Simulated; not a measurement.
# How long does PBE0 take for C11H3F6N3S3?

C11H3F6N3S3 (SMILES FC(F)(F)c1cnc(-c2cnc(-c3cnc(C(F)(F)F)s3)s2)s1) has 26 atoms, and is taken here as neutral and with spin multiplicity 3, which need not be its ground state. A run at the PBE0-D4/def2-TZVP level (749 basis functions) took 28 s, on one NVIDIA H100 GPU and 2 threads of an AMD EPYC 7R13 (Zen 3).

Neighbour distances include: C–S 1.73 to 1.76 Å, C–F 1.33 to 1.34 Å, C–N 1.30 to 1.36 Å, C–C 1.38 to 1.51 Å. Single points, computed with an electronic-structure code. Settings: def2-TZVP (749 functions); unrestricted; no search from other starts; density fitting. Hardware for each run: one NVIDIA H100 GPU and 2 threads of an AMD EPYC 7R13 (Zen 3).
- PBE-D4 (started from an earlier run): 23 s; energy −2377.63941 hartree
- PBE0-D4: 28 s; energy −2377.71491 hartree

No ratio is drawn from the two times, since the runs differ in settings. A busy host probably lengthened the run of PBE-D4.

The PBE0-D4 run was launched with `dft run in.yaml --threads 2 --pin off --events-out ev --progress --plain --max-ram 32768MiB --backend cuda --devices 0, --max-vram 18GiB`.

Times are wall-clock times, each measured once on a shared host, where other jobs can slow it. Other jobs may have used the GPU too. The program was a development build of December 2026, and later builds may differ in speed. The results hold for the settings shown, and need not be converged.
